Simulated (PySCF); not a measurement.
The cost of calculations on C5H6FO2

C5H6FO2 (SMILES CC1CC1(F)C(=O)[O-]) has 14 atoms, and is taken here with a charge of −1 and with spin multiplicity 1. An NMR calculation at the PBE0/pcSseg-1 level (166 basis functions) took 25 s in PySCF, on 1 thread of an Arm Neoverse V1.

Neighbour distances: C–F 1.39 Å, C–O 1.23 to 1.24 Å, C–C 1.50 to 1.58 Å, C–H 1.08 to 1.09 Å. NMR calculations with field gradients, run with PySCF 2.14.0 (with in-house routines). Settings: density fitting. Each run used 1 thread of an Arm Neoverse V1.

Method  Basis                     Mean C shielding (ppm)  Mean H shielding (ppm)  HOMO–LUMO gap (eV)  Wall time  Notes
PBE0    pcSseg-1 (166 functions)  125.7                   30.72                   6.78                25 s       also fields on a grid
X3LYP   6-31G (84 functions)      137.1                   31.86                   7.88                9.7 s      continuum solvent, dichloromethane

No cost ratio is given, since the runs differ in settings.

Times are wall-clock times, each measured once on a host shared with other jobs, which makes it rough. The results hold for the settings shown, and need not be converged.
